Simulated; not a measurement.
# What PBE and PBE0 cost for B3H3Se3

B3H3Se3 has 9 atoms, and is taken here with a charge of +1 and with spin multiplicity 2. A run at the PBE0-D4/def2-TZVP level (255 basis functions) needed 75 s, on 4 threads of an Arm Neoverse V2. Every run below took under five minutes.

Neighbour distances: B–Se 1.94 Å, B–H 1.20 Å. Single points, computed with an electronic-structure code. Settings: def2-TZVP (255 functions); unrestricted; no search from other starts. Each run used 4 threads of an Arm Neoverse V2.

| Method | Energy (hartree) | Wall time | Notes |
| --- | --- | --- | --- |
| PBE-D4 | −7279.62271 | 17 s | started from an earlier run |
| BHLYP-D4 | −7280.74678 | 96 s | started from an earlier run |
| PBE0-D4 | −7279.86176 | 75 s |  |

No ratio to PBE-D4 is drawn for BHLYP-D4 or PBE0-D4, because of different settings or a start from an earlier run.

The PBE0-D4 run was launched with `dft run in.yaml --threads 4 --pin off --events-out ev --progress --plain --max-ram 4787MiB`.

Times are wall-clock times, each measured once on a shared host, where other jobs can slow it. The program was a development build of December 2026, and later builds may differ in speed. Results belong to these settings; their convergence is not shown here.
